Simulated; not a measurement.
# The cost of calculations on Ag2S2

Ag2S2 has 4 atoms, and is taken here as neutral and with spin multiplicity 1. A run at the PBE0-D4/def2-TZVPD level (172 basis functions) took 3.2 s, on 4 threads of an Arm Neoverse V2, building on an earlier run. Every run below took under ten seconds.

Neighbour distances: Ag–Ag 2.85 Å, Ag–S 2.46 Å. Single points, computed with an electronic-structure code. Settings: def2-TZVPD (172 functions); no search from other starts; core potential; started from an earlier run. Hardware for each run: 4 threads of an Arm Neoverse V2.

| Method | Energy (hartree) | HOMO–LUMO gap (eV) | Wall time |
| --- | --- | --- | --- |
| PBE-D4 | −1090.11168 | – | 1.9 s |
| r²SCAN-D4 | −1090.45878 | 0.01 | 4.9 s |
| PBE0-D4 | −1090.11233 | 1.62 | 3.2 s |

No ratio to PBE-D4 is drawn for r²SCAN-D4 or PBE0-D4, because of a start from an earlier run.

The PBE0-D4 run was launched with `dft run in.yaml --threads 4 --pin off --events-out ev --progress --plain --max-ram 3916MiB`.

Times are wall-clock times, each measured once on a shared host, where other jobs can slow it. The program was a development build of December 2026, and later builds may differ in speed. The results hold for the settings shown, and need not be converged.
